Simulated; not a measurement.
# CGaS at 10 levels of theory: results, times and hardware

CGaS has 3 atoms, and is taken here with a charge of +1 and with spin multiplicity 5, which need not be its ground state. A run at the CCSDT(Q)/cc-pVDZ level (59 basis functions) needed 37 s, on 1 thread of an Intel Xeon Platinum 8488C (Sapphire Rapids).

Neighbour distances: Ga–S 2.40 Å, Ga–C 1.87 Å, C–S 1.73 Å. Single points, computed with an electronic-structure code. Settings: cc-pVDZ (59 functions); unrestricted. Hardware for each run: 1 thread of an Intel Xeon Platinum 8488C (Sapphire Rapids).

| Method | Energy (hartree) | Correlation energy (hartree) | Wall time | Notes |
| --- | --- | --- | --- | --- |
| PBE | −2360.08685 | – | 3.1 s |  |
| r²SCAN | −2360.53904 | – | 7.5 s | also forces |
| HF | −2358.17543 | – | 2.4 s |  |
| B3LYP | −2360.65466 | – | 3.5 s |  |
| r²SCAN0 | −2360.50531 | – | 6.5 s |  |
| r²SCANh | −2360.52515 | – | 9.5 s |  |
| B2PLYP | −2360.00299 | – | 5.5 s | 20 frozen orbitals |
| RPA@PBE | −2358.54226 | −0.41093 | 6.0 s | 20 frozen orbitals |
| CCSD(T) | −2358.45468 | −0.27925 | 26 s | 15 frozen orbitals; also forces |
| CCSDT(Q) | −2358.43786 | −0.26242 | 37 s | 20 frozen orbitals |

No ratio to PBE is drawn for the higher levels, because of different settings or searches for a lower state.

The CCSDT(Q) run was launched with `dft run in.yaml --threads 1 --pin off --events-out ev --progress --plain --max-ram 2393MiB`.

Times are wall-clock times, each measured once on a host shared with other jobs, which makes it rough. The program was a development build of December 2026, and later builds may differ in speed. Unless noted, its times include a search for a lower state from other starts. Results belong to these settings; their convergence is not shown here.
